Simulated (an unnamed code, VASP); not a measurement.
Ga3BAs4: PBEsol and HSE06

The system is a periodic cell of composition Ga3BAs4. A run at the HSE06 level (64 atoms, 1×1×1 shifted k mesh) took 93 s in the unnamed code, on one NVIDIA H100 GPU and 4 threads of an AMD EPYC 7R13 (Zen 3).

Cell: 64 atoms, space group P1, edges of 10.872 Å, angles of 90°, 20.08 Å³ per atom. Single point with forces, populations and analysis of states, run with the unnamed code. Settings: plane waves to 420 eV with PAW; a 1×1×1 shifted k mesh; no spin polarisation; symmetry off. HSE06 took 93 s on one NVIDIA H100 GPU and 4 threads of an AMD EPYC 7R13 (Zen 3). Result: gap 2.01 eV, largest force 0.070 eV/Å.

The cell is the same as above. Single point with forces, stress and fields on a grid, run with VASP 6.6.1. Settings: plane waves to 560 eV with PAW (As, B, Ga_d); a 1×1×1 shifted k mesh; no spin polarisation; symmetry off. PBEsol result: gap 1.17 eV, pressure 0.2 GPa, largest force 0.044 eV/Å.

The HSE06 run was launched with:
    dft run in.yaml --threads 4 --pin off --max-ram 61750MiB --runs-dir r --events-out ev --progress --plain --backend cuda --devices 0, --max-vram 37GiB

Each time is the wall time of a single run on a host shared with other jobs, which makes it rough. Other jobs may have used the GPU too. The times of the unnamed code are those of a development build of December 2026. Gaps are read on the k mesh, which can miss the band edges. Results belong to these settings; their convergence is not shown here.
